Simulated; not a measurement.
Timings for C2H13NOSi2: PBE, CCSD(T) and more

C2H13NOSi2 has 19 atoms, and is taken here as neutral and with spin multiplicity 1. A run at the CCSD(T)/def2-TZVPP level finished in 5.6 min, on 8 threads of an Intel Xeon 6975P-C (Granite Rapids). Every run below took under ten minutes.

Neighbour distances include: Si–O 1.64 Å, Si–N 1.87 Å, C–N 1.46 Å, Si–H 1.48 to 1.52 Å. No bond of normal length joins C2H10NSi and SiH3O, which come within 1.26 Å. The geometry comes from a search for a transition state. Single points, run with an electronic-structure code. Settings: def2-TZVPP. Each one ran with 8 threads of an Intel Xeon 6975P-C (Granite Rapids).

Method     Energy (hartree)  Dipole (D)  Wall time  Notes
PBE-D4     −792.55039        4.09        1.8 s      also forces
r²SCAN-D4  −792.94249        4.14        3.0 s      also forces
B3LYP-D4   −793.19578        4.11        3.8 s      also forces
PBE0-D4    −792.62889        4.11        3.9 s      also forces
ωB97M-V    −792.95649        4.13        7.4 s      also forces
B2PLYP     −792.69457        –           4.4 s
MP2        −791.69493        –           3.4 s
CCSD(T)    −791.80849        –           5.6 min

On like hardware and at like settings, r²SCAN-D4 took about 1.7 times as long as PBE-D4, and ωB97M-V about 4.0 times. No ratio to PBE-D4 is drawn for B2PLYP, MP2 or CCSD(T), since the runs differ in settings.

The CCSD(T) run was launched with:
    dft run input.yaml --threads 8 --pin off --max-ram 18432MiB --backend cpu --events-out ev --progress --plain --runs-dir out

Each time is the wall time of a single run on a host shared with other jobs, which makes it rough. The times of the program are those of a development build of December 2026. Unless noted, its times include a search for a lower state from other starts. Results belong to these settings; their convergence is not shown here.
